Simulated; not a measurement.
# How long does r²SCAN take for CH7MgNSn?

CH7MgNSn has 11 atoms, and is taken here as neutral and with spin multiplicity 1. A run at the r²SCAN-D4/def2-SVP level (107 basis functions) needed 2.4 s, on 2 threads of an Arm Neoverse V1.

Neighbour distances include: Mg–Sn 2.56 Å, Sn–C 2.27 Å, Mg–N 2.61 Å, Sn–H 1.85 Å. Single points, run with an electronic-structure code. Each one ran with 2 threads of an Arm Neoverse V1.

| Method | Basis | Energy (hartree) | Wall time | Notes |
| --- | --- | --- | --- | --- |
| r²SCAN-D4 | def2-SVP (107 functions) | −511.27189 | 2.4 s | no search from other starts; core potential |
| HF | STO-3G (53 functions) | −6255.53454 | 0.42 s |  |

No ratio is drawn from the two times, since the runs differ in settings.

The r²SCAN-D4/def2-SVP run was launched with `dft run input.yaml --threads 2 --pin off --max-ram 4350MiB --events-out events.jsonl --progress --plain --runs-dir runs`.

Times are wall-clock times, each measured once on a host shared with other jobs, which makes it rough. The times of the program are those of a development build of December 2026. Unless noted, its times include a search for a lower state from other starts. Results belong to these settings; their convergence is not shown here.
